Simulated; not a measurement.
Timings for CH8BGeN: LDA, CCSD(T) and more

CH8BGeN (SMILES B[N](C)[GeH3]) has 12 atoms, and is taken here as neutral and with spin multiplicity 1. A run at the CCSD(T)/def2-TZVPP level (253 basis functions) needed 3.3 s, on one NVIDIA H100 GPU and 2 threads of an AMD EPYC 7R13 (Zen 3). Every run below took under a minute.

Neighbour distances include: Ge–N 1.86 Å, C–N 1.45 Å, B–N 1.39 Å, Ge–H 1.53 to 1.54 Å. Single points, run with an electronic-structure code.

Method        Basis                       Energy (hartree)  Correlation energy (hartree)  HOMO–LUMO gap (eV)  Dipole (D)  Wall time  Hardware                                            Notes
LDA           def2-TZVPP (253 functions)  −2195.26948       –                             5.61                –           1.8 s      2 threads, AMD EPYC 7R13 (Zen 3)
revPBE-D4     def2-TZVPP (253 functions)  −2199.41098       –                             5.74                –           2.9 s      2 threads, AMD EPYC 7R13 (Zen 3)
B97M-V        def2-TZVPP (253 functions)  −2199.20513       –                             6.25                –           12 s       2 threads, AMD EPYC 7R13 (Zen 3)
r²SCAN-D4     def2-TZVPP (253 functions)  −2199.50308       –                             6.28                1.74        6.5 s      2 threads, AMD EPYC 7R13 (Zen 3)                    also forces
CAM-B3LYP-D4  def2-TZVPP (253 functions)  −2199.65115       –                             10.24               –           5.5 s      2 threads, AMD EPYC 7R13 (Zen 3)
HSE06-D4      def2-TZVPP (253 functions)  −2199.16887       –                             7.09                –           4.8 s      2 threads, AMD EPYC 7R13 (Zen 3)
PBE0-D4       def2-TZVPP (253 functions)  −2199.17682       –                             7.87                –           4.4 s      2 threads, AMD EPYC 7R13 (Zen 3)
B2PLYP        def2-TZVPP (253 functions)  −2199.10743       –                             –                   –           9.1 s      2 threads, AMD EPYC 7R13 (Zen 3)                    12 frozen orbitals
MP2           def2-QZVPP (500 functions)  −2198.19935       −1.05474                      –                   –           4.0 s      1 × NVIDIA H100 + 2 threads, AMD EPYC 7R13 (Zen 3)  12 frozen orbitals
RPA@PBE       def2-TZVPP (253 functions)  −2198.31290       −1.27758                      –                   –           8.0 s      2 threads, AMD EPYC 7R13 (Zen 3)                    12 frozen orbitals
CCSD(T)       def2-TZVPP (253 functions)  −2197.92698       −0.83069                      –                   –           3.3 s      1 × NVIDIA H100 + 2 threads, AMD EPYC 7R13 (Zen 3)  12 frozen orbitals

At the same numerical settings on the same kind of machine, PBE0-D4/def2-TZVPP took about 2.5 times as long as LDA/def2-TZVPP, B2PLYP/def2-TZVPP about 5.1 times and RPA@PBE/def2-TZVPP about 4.6 times. No ratio to LDA/def2-TZVPP is drawn for r²SCAN-D4/def2-TZVPP, MP2/def2-QZVPP or CCSD(T)/def2-TZVPP, since the runs differ in hardware or settings.

The CCSD(T)/def2-TZVPP run was launched with:
    dft run in.yaml --threads 2 --pin off --events-out ev --progress --plain --max-ram 31744MiB --backend cuda --devices 0, --max-vram 18GiB

Times are wall-clock times, each measured once on a shared host, where other jobs can slow it. Other jobs may have used the GPU too. The times of the program are those of a development build of December 2026. Unless noted, its times include a search for a lower state from other starts. The results hold for the settings shown, and need not be converged.
